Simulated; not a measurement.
# Timings for Li5N2: PBE, CCSD(T) and more

Li5N2 has 7 atoms, and is taken here with a charge of +1 and with spin multiplicity 1. A run at the CCSD(T)/def2-TZVPP level (157 basis functions) finished in 17 s, on 4 threads of an Arm Neoverse V2, building on an earlier run. Every run below took under a minute.

Neighbour distances: N–N 1.46 Å, Li–N 1.68 to 1.85 Å, Li–Li 2.93 to 2.95 Å. Single points, run with an electronic-structure code. Settings: no search from other starts; started from an earlier run. Each one ran with 4 threads of an Arm Neoverse V2.

| Method | Basis | Energy (hartree) | Correlation energy (hartree) | HOMO–LUMO gap (eV) | Wall time | Notes |
| --- | --- | --- | --- | --- | --- | --- |
| PBE-D4 | def2-TZVP (132 functions) | −146.82175 | – | 1.41 | 0.90 s |  |
| r²SCAN-D4 | def2-TZVP (132 functions) | −146.97232 | – | 1.88 | 1.7 s |  |
| PBE0-D4 | def2-TZVP (132 functions) | −146.83129 | – | 2.91 | 1.0 s |  |
| CCSD(T) | def2-TZVPP (157 functions) | −146.76069 | −0.68620 | – | 17 s | 2 frozen orbitals |

No ratio to PBE-D4/def2-TZVP is drawn for r²SCAN-D4/def2-TZVP, PBE0-D4/def2-TZVP or CCSD(T)/def2-TZVPP, because of different settings or a start from an earlier run.

The CCSD(T)/def2-TZVPP run was launched with `dft run in.yaml --threads 4 --pin off --events-out ev --progress --plain --max-ram 3916MiB`.

Each time is the wall time of a single run on a shared host, where other jobs can slow it. The program was a development build of December 2026, and later builds may differ in speed. The results hold for the settings shown, and need not be converged.
